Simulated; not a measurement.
What PBE and CCSD(T) cost for Si2H4O3F

Si2H4O3F (SMILES O[SiH]O[SiH](O)F) has 10 atoms, and is taken here as neutral and with spin multiplicity 2. A run at the CCSD(T)/def2-TZVPP level (264 basis functions) took 13 s, on one NVIDIA H100 GPU and 2 threads of an AMD EPYC 7R13 (Zen 3). Every run below took under a minute.

Neighbour distances: Si–F 1.60 Å, Si–O 1.62 to 1.65 Å, Si–H 1.47 to 1.49 Å, O–H 0.96 Å. Single points, computed with an electronic-structure code. Settings: unrestricted.

Method     Basis                       Energy (hartree)  Correlation energy (hartree)  Dipole (D)  Wall time  Hardware                                            Notes
PBE-D4     def2-TZVPP (264 functions)  −906.67163        –                             1.34        6.0 s      2 threads, AMD EPYC 7R13 (Zen 3)                    also forces
r²SCAN-D4  def2-TZVPP (264 functions)  −907.10875        –                             1.41        13 s       2 threads, AMD EPYC 7R13 (Zen 3)                    also forces
B3LYP-D4   def2-TZVPP (264 functions)  −907.35863        –                             1.43        14 s       2 threads, AMD EPYC 7R13 (Zen 3)                    also forces
PBE0-D4    def2-TZVPP (264 functions)  −906.72741        –                             –           13 s       2 threads, AMD EPYC 7R13 (Zen 3)
ωB97M-V    def2-TZVPP (264 functions)  −907.17681        –                             1.51        30 s       2 threads, AMD EPYC 7R13 (Zen 3)                    also forces
B2PLYP     def2-TZVPP (264 functions)  −906.87488        –                             –           15 s       2 threads, AMD EPYC 7R13 (Zen 3)                    14 frozen orbitals
MP2        def2-QZVPP (488 functions)  −905.95998        −1.27340                      –           6.0 s      1 × NVIDIA H100 + 2 threads, AMD EPYC 7R13 (Zen 3)  14 frozen orbitals
CCSD(T)    def2-TZVPP (264 functions)  −905.88542        −1.23460                      –           13 s       1 × NVIDIA H100 + 2 threads, AMD EPYC 7R13 (Zen 3)  14 frozen orbitals

No ratio to PBE-D4/def2-TZVPP is drawn for the higher levels, because of different hardware or settings or searches for a lower state.

Neighbour distances at the start: Si–F 1.61 Å, Si–O 1.59 to 1.65 Å, Si–H 1.44 to 1.46 Å, O–H 0.95 to 0.96 Å. Geometry optimisation, computed with an electronic-structure code. Settings: def2-TZVP (222 functions); unrestricted. PBE0-D4 took 48 s on one NVIDIA H100 GPU and 2 threads of an AMD EPYC 7R13 (Zen 3). Result: energy −906.72448 hartree, dipole 2.72 D.

The CCSD(T)/def2-TZVPP run was launched with:
    dft run in.yaml --threads 2 --pin off --events-out ev --progress --plain --max-ram 32768MiB --backend cuda --devices 0, --max-vram 18GiB

Each time is the wall time of a single run on a shared host, where other jobs can slow it. Other jobs may have used the GPU too. The times of the program are those of a development build of December 2026. Unless noted, its times include a search for a lower state from other starts. Results belong to these settings; their convergence is not shown here.
